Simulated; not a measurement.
# The cost of calculations on NaNHSeF

NaNHSeF has 5 atoms, and is taken here as neutral and with spin multiplicity 1. A run at the r²SCAN-D4/def2-SVP level (80 basis functions) finished in 2.9 s, on 1 thread of an Arm Neoverse V1.

Neighbour distances include: Na–Se 2.77 Å, Se–F 2.17 Å, N–Se 1.55 Å, Na–F 1.88 Å. Single points, run with an electronic-structure code. Each run used 1 thread of an Arm Neoverse V1.
- r²SCAN-D4 (def2-SVP, 80 functions; no search from other starts): 2.9 s; energy −2718.36779 hartree
- HF (STO-3G, 38 functions): 0.36 s; energy −2685.46773 hartree

No cost ratio is given, since the runs differ in settings.

The r²SCAN-D4/def2-SVP run was launched with `dft run input.yaml --threads 1 --pin off --max-ram 2610MiB --events-out events.jsonl --progress --plain --runs-dir runs`.

Each time is the wall time of a single run on a shared host, where other jobs can slow it. The times of the program are those of a development build of December 2026. Unless noted, its times include a search for a lower state from other starts. The results hold for the settings shown, and need not be converged.
